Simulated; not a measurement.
# C2H4FNaSi: results and run times by method

C2H4FNaSi (SMILES CC=[Si](F)[Na]) has 9 atoms, and is taken here as neutral and with spin multiplicity 1. A run at the r²SCAN-D4/def2-SVP level (95 basis functions) needed 1.5 s, on 2 threads of an Intel Xeon at 2.7 GHz. Every run below took under ten seconds.

Neighbour distances include: Na–Si 2.68 Å, Si–F 1.69 Å, Si–C 1.76 Å, C–C 1.50 Å. Single points, computed with an electronic-structure code. Each run used 2 threads of an Intel Xeon at 2.7 GHz.
- r²SCAN-D4 (def2-SVP, 95 functions; no search from other starts): 1.5 s; energy −629.82238 hartree
- HF (STO-3G, 37 functions): 0.20 s; energy −620.53190 hartree

No cost ratio is given, since the runs differ in settings.

The r²SCAN-D4/def2-SVP run was launched with `dft run input.yaml --threads 2 --pin off --max-ram 4350MiB --events-out events.jsonl --progress --plain --runs-dir runs`.

Times are wall-clock times, each measured once on a host shared with other jobs, which makes it rough. The times of the program are those of a development build of December 2026. Unless noted, its times include a search for a lower state from other starts. The results hold for the settings shown, and need not be converged.
